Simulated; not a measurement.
# Timings for C4H4BrNOS: r²SCAN, CCSD(T) and more

C4H4BrNOS (SMILES COc1csc(Br)n1) has 12 atoms, and is taken here as neutral and with spin multiplicity 1. A run at the CCSD(T)/def2-SVP level (154 basis functions) finished in 5.3 min, on 2 threads of an AMD EPYC (Zen 3). Every run below took under ten minutes.

Neighbour distances include: C–Br 1.87 Å, C–S 1.72 Å, C–O 1.33 to 1.41 Å, C–N 1.29 to 1.36 Å. Single points, computed with an electronic-structure code. Each run used 2 threads of an AMD EPYC (Zen 3).
- MP2 (def2-TZVPP, 332 functions; 20 frozen orbitals): 90 s; energy −3254.66392 hartree, correlation energy −1.52264 hartree
- CCSD(T) (def2-SVP, 154 functions; 20 frozen orbitals): 5.3 min; energy −3253.67126 hartree, correlation energy −1.31533 hartree

No cost ratio is given, since the runs differ in settings.

Another geometry was used too. Neighbour distances include: C–Br 1.86 Å, C–S 1.72 to 1.74 Å, C–O 1.34 to 1.42 Å, C–N 1.29 to 1.36 Å. Single point, computed with an electronic-structure code. Settings: def2-SVP (154 functions); no search from other starts. r²SCAN-D4 took 14 s on 2 threads of an AMD EPYC (Zen 3). Result: energy −3256.29791 hartree, HOMO–LUMO gap 3.76 eV.

The CCSD(T)/def2-SVP run was launched with `dft run input.yaml --threads 2 --pin off --max-ram 5220MiB --events-out events.jsonl --progress --plain --runs-dir runs`.

Each time is the wall time of a single run on a shared host, where other jobs can slow it. The program was a development build of December 2026, and later builds may differ in speed. Unless noted, its times include a search for a lower state from other starts. Results belong to these settings; their convergence is not shown here.
